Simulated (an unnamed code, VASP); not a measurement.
# How long does r²SCAN take for Y2CdO4?

The system is a crystal of composition Y2CdO4. A relaxation of cell and atoms at the r²SCAN+rVV10 level (7 atoms, 8×8×4 k mesh) took 4.3 h in VASP, with 1 MPI rank on an Intel Xeon.

Starting cell: 7 atoms, space group C2/m, edges of 5.718, 5.718 and 5.917 Å, angles of 107.3°, 107.3° and 34.7°, 14.94 Å³ per atom. Relaxation of cell and atoms, computed with VASP 6.6.1. Settings: plane waves to 660 eV with PAW (Cd, O, Y_sv); an 8×8×4 k mesh; no spin polarisation. r²SCAN+rVV10 took 4.3 h with 1 MPI rank on an Intel Xeon. Result: relaxed volume 15.06 Å³/atom, gap 3.51 eV.

The time of r²SCAN+rVV10 includes a first relaxation with PBE, which took 73 min.

Starting cell: 7 atoms, space group P1, edges of 6.280, 6.196 and 5.860 Å, angles of 118.2°, 118.3° and 32.5°, 15.23 Å³ per atom. Relaxation of cell and atoms, run with the unnamed code. Further output: fields on a grid. Settings: plane waves to 420 eV with PAW; a 6×6×4 k mesh; no spin polarisation. PBEsol result: relaxed volume 14.94 Å³/atom, gap 3.00 eV.

Each step of the r²SCAN+rVV10 run was launched with `mpirun -np 1 vasp_std > vasp.out`.

Times are wall-clock times, each measured once on a shared host, where other jobs can slow it. The unnamed code was a development build of December 2026. Gaps are read on the k mesh, which can miss the band edges. Results belong to these settings; their convergence is not shown here.
